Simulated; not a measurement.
# La2CrO4 at 2 levels of theory: results, times and hardware

The system is a crystal of composition La2CrO4. A run at the r²SCAN level (14 atoms, 10×10×4 k mesh) took 4.3 min, on 1 thread of an Intel Xeon 6975P-C (Granite Rapids). Every run below took under five minutes.

Cell: 14 atoms, space group P4/nmm, edges of 3.990, 3.990 and 12.816 Å, angles of 90°, 14.57 Å³ per atom. Single points with forces, stress and populations, run with an electronic-structure code. Settings: spin-polarised. Hardware for each run: 1 thread of an Intel Xeon 6975P-C (Granite Rapids).

| Method | Basis | k mesh | Gap (eV) | Pressure (GPa) | Largest force (eV/Å) | Net moment (μB) | Wall time |
| --- | --- | --- | --- | --- | --- | --- | --- |
| PBE | PAW, 420 eV | 4×4×1 | 0.48 | 0.0 | 0.008 | 8.00 | 13 s |
| r²SCAN | PAW, 500 eV | 10×10×4 | 1.21 | −1.6 | 0.079 | 8.00 | 4.3 min |

No ratio is drawn from the two times, since the runs differ in settings.

The r²SCAN run was launched with `dft run input.yaml --threads 1 --pin off --max-ram 2560MiB --backend cpu --events-out ev --progress --plain --runs-dir out`.

Each time is the wall time of a single run on a shared host, where other jobs can slow it. The times of the program are those of a development build of December 2026. With spin, its times can include a search for a lower state. Gaps are read on the k mesh, which can miss the band edges. Some runs may not have reached the lowest state. The results hold for the settings shown, and need not be converged.
